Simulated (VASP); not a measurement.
# TaV: results and run times by method

The system is a crystal of composition TaV. A run at the r²SCAN level (2 atoms, 11×11×7 k mesh) finished in 6.6 min in VASP, with 1 MPI rank on an Intel Xeon Platinum 8559C (Emerald Rapids). Every run below took under ten minutes.

Cell: 2 atoms, space group Cmmm, edges of 2.812, 2.812 and 4.341 Å, angles of 90°, 90° and 110.3°, 16.10 Å³ per atom. Single points with forces, stress and populations, run with VASP 6.6.1. Settings: spin-polarised.

| Method | Basis | k mesh | Gap (eV) | Pressure (GPa) | Wall time | Hardware | Notes |
| --- | --- | --- | --- | --- | --- | --- | --- |
| PBE | PAW (Ta_pv, V_sv), 500 eV | 18×18×12 | none | −0.3 | 8.5 min | 1 MPI rank, Intel Xeon |  |
| PBEsol | PAW (Ta_pv, V_sv), 500 eV | 20×20×12 | none | −6.9 | 2.3 min | 4 MPI ranks, Intel Xeon Platinum 8488C (Sapphire Rapids) |  |
| r²SCAN | PAW (Ta_pv, V_sv), 520 eV | 11×11×7 | none | −2.6 | 6.6 min | 1 MPI rank, Intel Xeon Platinum 8559C (Emerald Rapids) | also fields on a grid |

No ratio to PBE is drawn for r²SCAN, since the runs differ in hardware and settings. The time of r²SCAN includes a first step with PBE, which took 63 s.

Each step of the r²SCAN run was launched with `mpirun -np 1 vasp_std > vasp.out`.

Times are wall-clock times, each measured once on a shared host, where other jobs can slow it. Results belong to these settings; their convergence is not shown here.
